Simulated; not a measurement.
# Timings for C2H8FNSi: LDA and RPA@PBE0

C2H8FNSi (SMILES CN[SiH](C)F) has 13 atoms, and is taken here as neutral and with spin multiplicity 3, which need not be its ground state. A run at the RPA@PBE0/cc-pVQZ level (519 basis functions) took 2.9 min, on 4 threads of an Intel Xeon Platinum 8259CL (Cascade Lake). Every run below took under five minutes.

Neighbour distances include: Si–F 1.61 Å, Si–N 1.70 Å, Si–C 1.85 Å, C–N 1.45 Å. Single point, run with an electronic-structure code. Settings: cc-pVQZ (519 functions); unrestricted. RPA@PBE0 (9 frozen orbitals) took 2.9 min on 4 threads of an Intel Xeon Platinum 8259CL (Cascade Lake). Result: energy −524.72395 hartree, correlation energy −1.52453 hartree.

Another geometry was used too. Neighbour distances include: Si–F 1.71 Å, Si–N 1.57 Å, Si–C 1.89 Å, C–N 1.57 Å. The geometry need not be a minimum. Single point with forces, run with an electronic-structure code. Settings: def2-SVP (114 functions); unrestricted. LDA took 8.0 s on 4 threads of an Arm Neoverse V1. Result: energy −521.59327 hartree, dipole 2.29 D.

The RPA@PBE0/cc-pVQZ run was launched with `dft run input.yaml --threads 4 --pin off --max-ram 10800MiB --backend cpu --events-out ev --progress --plain --runs-dir out`.

Each time is the wall time of a single run on a host shared with other jobs, which makes it rough. The program was a development build of December 2026, and later builds may differ in speed. Unless noted, its times include a search for a lower state from other starts. Results belong to these settings; their convergence is not shown here.
